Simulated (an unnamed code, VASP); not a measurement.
# The cost of calculations on LiScF4

The system is a crystal of composition LiScF4. A relaxation of cell and atoms at the r²SCAN+rVV10 level (6 atoms, 6×6×6 k mesh) took 2.2 min in the unnamed code, on 2 threads of an Arm Neoverse V2.

Starting cell: 6 atoms, space group I-4, edges of 4.892 Å, angles of 110°, 110° and 108.3°, 15.02 Å³ per atom. Relaxation of cell and atoms, computed with the unnamed code. Settings: plane waves to 500 eV with PAW; a 6×6×6 k mesh; no spin polarisation. r²SCAN+rVV10 took 2.2 min on 2 threads of an Arm Neoverse V2. Result: relaxed volume 11.19 Å³/atom, gap 6.61 eV.

The cell is the same as at the start above. Single point with forces and stress, run with VASP 6.6.1. Settings: plane waves to 750 eV with PAW (F, Li_sv, Sc_sv); an 8×8×8 k mesh; no spin polarisation; PBEsol. Result: gap 7.02 eV, pressure 0.3 GPa, largest force 0.125 eV/Å.

The r²SCAN+rVV10 run was launched with `dft run input.yaml --threads 2 --pin off --max-ram 2211MiB --backend cpu --events-out ev --progress --plain --runs-dir out`.

Times are wall-clock times, each measured once on a shared host, where other jobs can slow it. The times of the unnamed code are those of a development build of December 2026. Gaps are read on the k mesh, which can miss the band edges. The results hold for the settings shown, and need not be converged.
